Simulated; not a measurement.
# Timings for C4H9ClSi2: MP2 and CCSD(T)

C4H9ClSi2 has 16 atoms, and is taken here as neutral and with spin multiplicity 1. A run at the CCSD(T)/def2-SVP level (155 basis functions) finished in 36 s, on 4 threads of an Arm Neoverse V1. Every run below took under a minute.

Neighbour distances include: Si–Cl 2.07 Å, Si–C 1.85 to 2.27 Å, C–C 1.35 to 1.52 Å, Si–H 1.49 to 1.50 Å. Single points, run with an electronic-structure code. Each run used 4 threads of an Arm Neoverse V1.
- MP2 (def2-TZVPP, 376 functions; 19 frozen orbitals): 14 s; energy −1195.28285 hartree, correlation energy −1.08961 hartree
- CCSD(T) (def2-SVP, 155 functions; 19 frozen orbitals): 36 s; energy −1194.63808 hartree, correlation energy −0.97960 hartree

No ratio is drawn from the two times, since the runs differ in settings.

The CCSD(T)/def2-SVP run was launched with `dft run input.yaml --threads 4 --pin off --max-ram 7830MiB --events-out events.jsonl --progress --plain --runs-dir runs`.

Times are wall-clock times, each measured once on a host shared with other jobs, which makes it rough. The times of the program are those of a development build of December 2026. Unless noted, its times include a search for a lower state from other starts. Results belong to these settings; their convergence is not shown here.
